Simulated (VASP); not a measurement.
# PdTl2C4N4 at 2 levels of theory: results, times and hardware

The system is a periodic cell of composition PdTl2C4N4. A run at the r²SCAN level (22 atoms, 6×5×4 k mesh) needed 2.0 h in VASP, with 1 MPI rank on an AMD EPYC (Zen 5).

Cell: 22 atoms, space group P2_1/c, edges of 6.277, 7.437 and 10.045 Å, angles of 90°, 112.5° and 90°, 19.69 Å³ per atom. Single points with forces and stress, computed with VASP 6.6.1. Settings: a 6×5×4 k mesh; no spin polarisation.

| Method | Basis | Gap (eV) | Pressure (GPa) | Largest force (eV/Å) | Wall time | Hardware | Notes |
| --- | --- | --- | --- | --- | --- | --- | --- |
| PBE | PAW (C, N, Pd, Tl_d), 600 eV | 2.72 | 1.3 | 0.418 | 13 min | 4 MPI ranks, Intel Xeon Platinum 8488C (Sapphire Rapids) |  |
| r²SCAN | PAW (C, N, Pd, Tl_d), 580 eV | 3.00 | −0.6 | 0.295 | 2.0 h | 1 MPI rank, AMD EPYC (Zen 5) | also field gradients |

No cost ratio is given, since the runs differ in hardware and settings. The time of r²SCAN includes a first step with PBE, which took 33 min.

Each step of the r²SCAN run was launched with `mpirun -np 1 vasp_std > vasp.out`.

Times are wall-clock times, each measured once on a shared host, where other jobs can slow it. Gaps are read on the k mesh, which can miss the band edges. Results belong to these settings; their convergence is not shown here.
